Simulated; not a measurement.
# The cost of calculations on BAs

The system is a crystal of composition BAs. A run at the HSE06 level (6 atoms, 6×6×6 k mesh) took 9.5 min, on 4 threads of an Arm Neoverse V1. Every run below took under ten minutes.

Cell: 6 atoms, space group R3m, edges of 8.601 Å, angles of 22.7°, 13.89 Å³ per atom. Single points, computed with an electronic-structure code. Settings: no spin polarisation. Hardware for each run: 4 threads of an Arm Neoverse V1.

| Method | Basis | k mesh | Gap (eV) | Pressure (GPa) | Largest force (eV/Å) | Wall time | Notes |
| --- | --- | --- | --- | --- | --- | --- | --- |
| PBE | PAW, 420 eV | 6×6×6 | 1.22 | 0.0 | 0.008 | 2.3 s | also forces and stress |
| r²SCAN | PAW, 500 eV | 12×12×12 | 1.39 | – | – | 22 s | started from an earlier run; also analysis of states |
| HSE06 | PAW, 420 eV | 6×6×6 | 1.87 | −3.2 | 0.018 | 9.5 min | also forces, stress, bands on a path, DOS, populations and fields on a grid |

No ratio to PBE is drawn for r²SCAN or HSE06, since the runs differ in settings. The gap is 0.65 eV wider with HSE06 than with PBE.

The HSE06 run was launched with `dft run input.yaml --threads 4 --pin off --max-ram 8192MiB --backend cpu --events-out ev --progress --plain --runs-dir out`.

Each time is the wall time of a single run on a shared host, where other jobs can slow it. The times of the program are those of a development build of December 2026. Gaps are read on the k mesh, which can miss the band edges. The results hold for the settings shown, and need not be converged.
